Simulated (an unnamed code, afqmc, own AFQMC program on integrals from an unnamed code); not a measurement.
# C2H6FGe: results and run times by method

C2H6FGe has 10 atoms, and is taken here as neutral and with spin multiplicity 2. A run at the AFQMC/HF/def2-TZVP level (177 basis functions) finished in afqmc, on one NVIDIA H100 GPU and 2 threads of an AMD EPYC 7R13 (Zen 3), building on an earlier run.

Neighbour distances: Ge–F 1.76 Å, Ge–C 1.92 to 1.94 Å, Ge–H 1.54 Å, C–H 1.09 to 1.10 Å. Single points, run with the unnamed code. Settings: unrestricted.

| Method | Basis | Energy (hartree) | Correlation energy (hartree) | Wall time | Hardware | Notes |
| --- | --- | --- | --- | --- | --- | --- |
| PBE | def2-TZVP (177 functions) | −2256.19712 | – | 6.5 s | 1 thread, AMD EPYC 7R13 (Zen 3) |  |
| r²SCAN | def2-TZVP (177 functions) | −2256.63106 | – | 14 s | 1 thread, AMD EPYC 7R13 (Zen 3) |  |
| B3LYP | def2-TZVP (177 functions) | −2256.78080 | – | 9.5 s | 1 thread, AMD EPYC 7R13 (Zen 3) |  |
| PBE0 | def2-TZVP (177 functions) | −2256.26967 | – | 9.5 s | 1 thread, AMD EPYC 7R13 (Zen 3) |  |
| ωB97M-V | def2-TZVP (177 functions) | −2256.53200 | – | 30 s | 1 thread, AMD EPYC 7R13 (Zen 3) |  |
| B2PLYP | def2-TZVP (177 functions) | −2256.17948 | – | 14 s | 1 thread, AMD EPYC 7R13 (Zen 3) | 17 frozen orbitals |
| CCSD(T) | def2-TZVPP (225 functions) | −2254.87411 | −0.75562 | 5.5 s | 1 × NVIDIA H100 + 1 thread, AMD EPYC 7R13 (Zen 3) | 17 frozen orbitals |
| CCSD(T) | def2-QZVPP (440 functions) | −2254.97473 | −0.80569 | 3.0 min | 1 × NVIDIA H100 + 1 thread, AMD EPYC 7R13 (Zen 3) | 17 frozen orbitals |

No ratio to PBE/def2-TZVP is drawn for the higher levels, because of different hardware or settings or searches for a lower state.

The geometry is the same as above. Single point, computed with afqmc (an in-house AFQMC program). Settings: def2-TZVP (177 functions); unrestricted; 25 correlated electrons; integrals made beforehand; AFQMC/HF (phaseless, with the HF trial state; statistical error 2.24 millihartree). Result: energy −2254.86768 hartree.

Neighbour distances at the start: Ge–F 1.70 Å, Ge–C 1.89 to 1.92 Å, Ge–H 1.57 Å, C–H 1.06 to 1.17 Å. Geometry optimisation, computed with the unnamed code. Settings: def2-SVP (104 functions); unrestricted. PBE0 took 14 s on one NVIDIA H100 GPU and 1 thread of an AMD EPYC 7R13 (Zen 3). Result: energy −2255.79385 hartree, dipole 2.53 D.

The AFQMC/HF/def2-TZVP run was launched with `afqmc ham --method phaseless --trial hf --walkers 300 --populations 10 --least-time 40 --time-step 0.005 --steps-per-block 20 --equilibration-blocks 112 --max-blocks 4000 --target-error 0.0014999999999999998 --factor-cut 1e-05 --start spin_pure --seed 2241 --taylor-order 6`.

Each time is the wall time of a single run on a host shared with other jobs, which makes it rough. Other jobs may have used the GPU too. The times of the unnamed code are those of a development build of December 2026. Unless noted, its times include a search for a lower state from other starts. The results hold for the settings shown, and need not be converged.
